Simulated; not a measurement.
# LaHg2 at 2 levels of theory: results, times and hardware

The system is a crystal of composition LaHg2. A run at the r²SCAN level (3 atoms, 12×12×12 k mesh) finished in 17 s, on 1 thread of an AMD EPYC 9R45 (Zen 5).

Starting cell: 3 atoms, space group I4/mmm, edges of 5.799 Å, angles of 138.4°, 138.4° and 60.2°, 28.31 Å³ per atom. Relaxation of cell and atoms, computed with an electronic-structure code. Settings: plane waves to 420 eV with PAW; a 12×12×12 k mesh; no spin polarisation. PBE took 28 s on 1 thread of an AMD EPYC 9R45 (Zen 5). Result: relaxed volume 28.17 Å³/atom, no gap.

Another cell: 3 atoms, space group I4/mmm, edges of 5.793 Å, angles of 138.5°, 138.5° and 60.2°, 28.17 Å³ per atom. Single point with forces and stress, run with an electronic-structure code. Settings: plane waves to 500 eV with PAW; a 12×12×12 k mesh; no spin polarisation. r²SCAN took 17 s on 1 thread of an AMD EPYC 9R45 (Zen 5). Result: no gap, pressure −1.2 GPa, largest force 0.022 eV/Å.

The r²SCAN run was launched with `dft run input.yaml --threads 1 --pin off --max-ram 2560MiB --backend cpu --events-out ev --progress --plain --runs-dir out`.

Times are wall-clock times, each measured once on a shared host, where other jobs can slow it. The program was a development build of December 2026, and later builds may differ in speed. Results belong to these settings; their convergence is not shown here.
